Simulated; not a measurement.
# SF6 at 2 levels of theory: results, times and hardware

SF6 has 7 atoms, and is taken here as neutral and with spin multiplicity 1. A run at the r²SCAN-D4/def2-SVP level (102 basis functions) needed 1.8 s, on 2 threads of an Arm Neoverse V1.

Neighbour distances: S–F 1.61 to 1.69 Å, F–F 1.40 Å. No bond of normal length joins SF4 and F2, which come within 2.72 Å. Single points, computed with an electronic-structure code. Hardware for each run: 2 threads of an Arm Neoverse V1.

| Method | Basis | Energy (hartree) | Wall time | Notes |
| --- | --- | --- | --- | --- |
| r²SCAN-D4 | def2-SVP (102 functions) | −996.10705 | 1.8 s | no search from other starts |
| HF | STO-3G (39 functions) | −980.98194 | 0.18 s |  |

No cost ratio is given, since the runs differ in settings.

The r²SCAN-D4/def2-SVP run was launched with `dft run input.yaml --threads 2 --pin off --max-ram 4350MiB --events-out events.jsonl --progress --plain --runs-dir runs`.

Times are wall-clock times, each measured once on a host shared with other jobs, which makes it rough. The times of the program are those of a development build of December 2026. Unless noted, its times include a search for a lower state from other starts. The results hold for the settings shown, and need not be converged.
